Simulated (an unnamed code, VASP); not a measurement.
# Timings for CsCuCl3: r²SCAN

The system is a crystal of composition CsCuCl3. A run at the r²SCAN+U level (5 atoms, 5×5×5 k mesh) needed 3.9 min in VASP, with 1 MPI rank on an Intel Xeon Platinum 8559C (Emerald Rapids).

Cell: 5 atoms, space group Pm-3m, edges of 4.895 Å, angles of 90°, 23.46 Å³ per atom. Single point with populations, run with VASP 6.6.1. Settings: plane waves to 660 eV with PAW (Cl, Cs_sv, Cu); a 5×5×5 k mesh; spin-polarised. r²SCAN+U (U = 3.8 eV on Cu) took 3.9 min with 1 MPI rank on an Intel Xeon Platinum 8559C (Emerald Rapids). Result: no gap, pressure 0.9 GPa.

The time of r²SCAN+U includes a first step with PBE, which took 60 s.

Another cell: 5 atoms, space group Pm-3m, edges of 4.999 Å, angles of 90°, 24.98 Å³ per atom. Single point with forces, stress, bands on a path, DOS, Bader charges, populations and fields on a grid, computed with the unnamed code. Settings: plane waves to 420 eV with PAW; a 5×5×5 k mesh; spin-polarised; started from an earlier run; PBEsol+U (U = 6.91 eV on Cu). Result: no gap, pressure −2.4 GPa.

Each step of the r²SCAN+U run was launched with `mpirun -np 1 vasp_std > vasp.out`.

Times are wall-clock times, each measured once on a host shared with other jobs, which makes it rough. The unnamed code was a development build of December 2026. Some runs may not have reached the lowest state. The results hold for the settings shown, and need not be converged.
